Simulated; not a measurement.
How long does r²SCAN take for C3H2Li2?

C3H2Li2 has 7 atoms, and is taken here as neutral and with spin multiplicity 3, which need not be its ground state. A run at the r²SCAN-D4/def2-SVP level (70 basis functions) needed 2.2 s, on 1 thread of an Intel Xeon 6975P-C (Granite Rapids). Every run below took under ten seconds.

Neighbour distances: C–C 1.32 to 1.36 Å, Li–C 1.89 to 2.43 Å, C–H 1.08 to 1.12 Å, Li–H 1.92 Å. Single points, run with an electronic-structure code. Settings: unrestricted. Hardware for each run: 1 thread of an Intel Xeon 6975P-C (Granite Rapids).

Method     Basis                    Energy (hartree)  Wall time  Notes
r²SCAN-D4  def2-SVP (70 functions)  −130.24619        2.2 s      no search from other starts
HF         STO-3G (27 functions)    −127.89889        0.30 s

No cost ratio is given, since the runs differ in settings. ⟨S²⟩ of the unrestricted determinant reaches 2.32, against 2.00 for a pure spin state.

The r²SCAN-D4/def2-SVP run was launched with:
    dft run input.yaml --threads 1 --pin off --max-ram 2610MiB --events-out events.jsonl --progress --plain --runs-dir runs

Times are wall-clock times, each measured once on a host shared with other jobs, which makes it rough. The program was a development build of December 2026, and later builds may differ in speed. Unless noted, its times include a search for a lower state from other starts. The results hold for the settings shown, and need not be converged.
